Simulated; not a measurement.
# What PBEsol and r²SCAN cost for EuZnIn

The system is a periodic cell of composition EuZnIn. A run at the r²SCAN level (24 atoms, 3×3×3 k mesh) took 1.7 min, on 8 threads of an Intel Xeon Platinum 8488C (Sapphire Rapids). Every run below took under five minutes.

Cell: 24 atoms, space group C2/m, edges of 8.870, 8.870 and 9.342 Å, angles of 104.2°, 106.6° and 116.2°, 23.75 Å³ per atom. Single point with forces, stress and populations, run with an electronic-structure code. Settings: plane waves to 420 eV with PAW; a 3×3×3 k mesh; spin-polarised. PBEsol took 47 s on 8 threads of an Intel Xeon Platinum 8488C (Sapphire Rapids). Result: no gap, pressure 0.0 GPa, largest force 0.027 eV/Å, net moment 55.75 μB.

Another cell: 24 atoms, space group C2/m, edges of 9.043, 9.043 and 9.474 Å, angles of 104.3°, 106.2° and 116.6°, 24.97 Å³ per atom. Single point with forces, stress and populations, run with an electronic-structure code. Settings: plane waves to 500 eV with PAW; a 3×3×3 k mesh; spin-polarised. r²SCAN took 1.7 min on 8 threads of an Intel Xeon Platinum 8488C (Sapphire Rapids). Result: no gap, pressure 0.0 GPa, largest force 0.032 eV/Å, net moment 56.76 μB.

The r²SCAN run was launched with `dft run input.yaml --threads 8 --pin off --max-ram 14336MiB --backend cpu --events-out ev --progress --plain --runs-dir out`.

Each time is the wall time of a single run on a shared host, where other jobs can slow it. The program was a development build of December 2026, and later builds may differ in speed. Some runs may not have reached the lowest state. The results hold for the settings shown, and need not be converged.
